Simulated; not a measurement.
# How long does HSE06 take for Zn36C3H6O37?

The system is a slab of composition Zn36C3H6O37. A run at the HSE06-D3(BJ) level (82 atoms, 1×1×1 k mesh) finished in 10 s, on one NVIDIA H100 GPU and 4 threads of an AMD EPYC 7R13 (Zen 3). Every run below took under a minute.

Cell: 82 atoms, edges of 9.750, 10.414 and 22.067 Å, angles of 90°. Single points, computed with an electronic-structure code. Settings: a 1×1×1 k mesh; no spin polarisation. Each run used one NVIDIA H100 GPU and 4 threads of an AMD EPYC 7R13 (Zen 3).
- PBE (plane waves to 420 eV with PAW; also forces): 1.8 s; gap 0.72 eV, largest force 1.577 eV/Å
- revPBE-D3(BJ) (plane waves to 420 eV with PAW; also forces): 1.8 s; gap 0.78 eV, largest force 1.569 eV/Å
- r²SCAN (plane waves to 500 eV with PAW; also forces): 3.5 s; gap 1.07 eV, largest force 1.910 eV/Å
- HSE06-D3(BJ) (plane waves to 420 eV with PAW): 10 s; gap 2.22 eV

No ratio to PBE is drawn for r²SCAN or HSE06-D3(BJ), since the runs differ in settings. From PBE to HSE06-D3(BJ) the gap goes from 0.72 to 2.22 eV. The forces show that the atoms are well away from equilibrium.

Times are wall-clock times, each measured once on a shared host, where other jobs can slow it. Other jobs may have used the GPU too. The times of the program are those of a development build of December 2026. Gaps lie between the cell's highest filled and lowest empty level on the k mesh. The results hold for the settings shown, and need not be converged.
